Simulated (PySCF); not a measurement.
The cost of calculations on C11H12

C11H12 (SMILES C=CC1=CC2C(C(=C)C)=CC12) has 23 atoms, and is taken here as neutral and with spin multiplicity 1. An NMR calculation at the PBE0/pcSseg-1 level (247 basis functions) took 70 s in PySCF, on 2 threads of an Intel Xeon Platinum 8488C (Sapphire Rapids). Every run below took under five minutes.

Neighbour distances: C–C 1.34 to 1.56 Å, C–H 1.09 to 1.10 Å. NMR calculations, run with PySCF 2.14.0 (with in-house routines). Settings: pcSseg-1 (247 functions); density fitting. Each one ran with 2 threads of an Intel Xeon Platinum 8488C (Sapphire Rapids).

Method     Mean C shielding (ppm)  Mean H shielding (ppm)  HOMO–LUMO gap (eV)  Wall time  Notes
CAM-B3LYP  66.3                    26.85                   7.55                87 s
PBE0       70.6                    26.74                   5.25                70 s       also field gradients

No cost ratio is given, since the runs differ in settings.

Times are wall-clock times, each measured once on a shared host, where other jobs can slow it. Results belong to these settings; their convergence is not shown here.
